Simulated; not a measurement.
# GeSi2 at 11 levels of theory: results, times and hardware

GeSi2 has 3 atoms, and is taken here with a charge of +1 and with spin multiplicity 2. A run at the CCSDT(Q)/cc-pVDZ level (63 basis functions) finished in 2.0 min, on 1 thread of an Arm Neoverse V2. Every run below took under five minutes.

Neighbour distances: Ge–Si 2.24 to 2.85 Å, Si–Si 2.17 Å. Single points, computed with an electronic-structure code. Settings: cc-pVDZ (63 functions). Each run used 1 thread of an Arm Neoverse V2.

| Method | Energy (hartree) | Correlation energy (hartree) | Wall time | Notes |
| --- | --- | --- | --- | --- |
| BLYP | −2655.66142 | – | 16 s | unrestricted |
| PBE | −2654.98747 | – | 16 s | unrestricted |
| r²SCAN | −2655.51253 | – | 52 s | unrestricted; also forces |
| HF | −2652.84132 | – | 18 s | unrestricted |
| B3LYP | −2655.66160 | – | 19 s | unrestricted |
| r²SCAN0 | −2655.48007 | – | 22 s | unrestricted |
| ωB97M-V | −2655.43200 | – | 61 s | unrestricted; also forces |
| B2PLYP | −2654.92011 | – | 17 s | 24 frozen orbitals; unrestricted |
| MP2 | −2653.03560 | −0.20786 | 14 s | 24 frozen orbitals; restricted open-shell; also forces |
| RPA@PBE | −2653.21113 | −0.41470 | 23 s | 24 frozen orbitals; unrestricted |
| CCSDT(Q) | −2653.11270 | −0.28837 | 2.0 min | 24 frozen orbitals; restricted open-shell |

No ratio to PBE is drawn for the higher levels, because of different settings or searches for a lower state. Some correlated runs don't start from the lowest Hartree–Fock determinant. ⟨S²⟩ of the unrestricted determinant reaches 1.51, against 0.75 for a pure spin state. The T1 diagnostic reaches 0.099, so coupled cluster is less dependable here than usual.

The CCSDT(Q) run was launched with `dft run in.yaml --threads 1 --pin off --events-out ev --progress --plain --max-ram 2393MiB`.

Times are wall-clock times, each measured once on a shared host, where other jobs can slow it. The times of the program are those of a development build of December 2026. Unless noted, its times include a search for a lower state from other starts. Results belong to these settings; their convergence is not shown here.
